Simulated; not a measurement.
What PBE and HSE06 cost for TiSnO4

The system is a crystal of composition TiSnO4. A run at the HSE06 level (6 atoms, 4×4×6 k mesh) finished in 1.8 min, on 4 threads of an Arm Neoverse N1. Every run below took under five minutes.

Cell: 6 atoms, space group Cmmm, edges of 4.689, 4.689 and 3.071 Å, angles of 90°, 90° and 90.2°, 11.25 Å³ per atom. Single points with forces and stress, run with an electronic-structure code. Settings: no spin polarisation.

Method  Basis        k mesh  Gap (eV)  Pressure (GPa)  Largest force (eV/Å)  Wall time  Hardware                                            Notes
PBE     PAW, 420 eV  4×4×6   1.77      6.6             0.247                 2.1 s      4 threads, Arm Neoverse N1
r²SCAN  PAW, 500 eV  6×6×8   2.21      0.0             0.001                 12 s       4 threads, Arm Neoverse N1                          also bands on a path
HF      PAW, 420 eV  4×4×6   12.69     −5.7            0.514                 2.0 min    4 threads, Arm Neoverse N1                          also bands on a path and fields on a grid
HSE06   PAW, 420 eV  4×4×6   3.41      −2.2            0.168                 1.8 min    4 threads, Arm Neoverse N1                          also bands on a path and fields on a grid
HSE06   PAW, 420 eV  4×4×6   3.41      −2.2            0.168                 50 s       1 × NVIDIA H100 + 2 threads, AMD EPYC 7R13 (Zen 3)  also bands on a path and fields on a grid
PBE0    PAW, 420 eV  4×4×6   4.16      −2.3            0.168                 99 s       4 threads, Arm Neoverse N1                          also bands on a path

On like hardware and at like settings, HSE06 (CPU) took about 0.90 times as long as HF. A ratio under one can come from fewer iterations or a quieter host. No ratio to HF is drawn for HSE06 (GPU) or PBE0, since the runs differ in hardware or settings. From PBE to HSE06 (CPU) the gap goes from 1.77 to 3.41 eV.

Starting cell: 6 atoms, space group Cmmm, edges of 4.747, 4.747 and 3.094 Å, angles of 90°, 90° and 89.8°, 11.62 Å³ per atom. Relaxations of cell and atoms, run with an electronic-structure code. Settings: a 6×6×8 k mesh; no spin polarisation. Hardware for each run: 2 threads of an AMD EPYC 7R13 (Zen 3).

Method  Basis        Relaxed volume (Å³/atom)  Gap (eV)  Wall time  Notes
PBEsol  PAW, 420 eV  11.26                     1.72      20 s
r²SCAN  PAW, 500 eV  11.25                     2.21      37 s       also fields on a grid

No cost ratio is given, since the runs differ in settings.

The HSE06 (CPU) run was launched with:
    dft run input.yaml --threads 4 --pin off --max-ram 5529MiB --backend cpu --events-out ev --progress --plain --runs-dir out

Times are wall-clock times, each measured once on a shared host, where other jobs can slow it. Other jobs may have used the GPU too. The program was a development build of December 2026, and later builds may differ in speed. Gaps are read on the k mesh, which can miss the band edges. The results hold for the settings shown, and need not be converged.
